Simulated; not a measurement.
# The cost of calculations on Si35H36

The system is a periodic cell of composition Si35H36. A run at the HSE06 level (71 atoms, 1×1×1 k mesh) took 21 min, on 7 threads of an Arm Neoverse V2.

Cell: 71 atoms, edges of 22.000 Å, angles of 90°. Single point with forces, populations and analysis of states, run with an electronic-structure code. Settings: plane waves to 420 eV with PAW; a 1×1×1 k mesh; no spin polarisation. HSE06 took 21 min on 7 threads of an Arm Neoverse V2. Result: gap 4.34 eV, largest force 0.296 eV/Å.

Another structure of this composition, at the start: 71 atoms, edges of 22.800 Å, angles of 90°. Relaxation of the atoms, run with an electronic-structure code. Further output: populations. Settings: plane waves to 420 eV with PAW; a 1×1×1 k mesh; no spin polarisation. PBEsol took 5.0 min on 7 threads of an Arm Neoverse V2. Result: gap 3.41 eV.

Each time is the wall time of a single run on a host shared with other jobs, which makes it rough. The times of the program are those of a development build of December 2026. Gaps lie between the cell's highest filled and lowest empty level on the k mesh. Results belong to these settings; their convergence is not shown here.
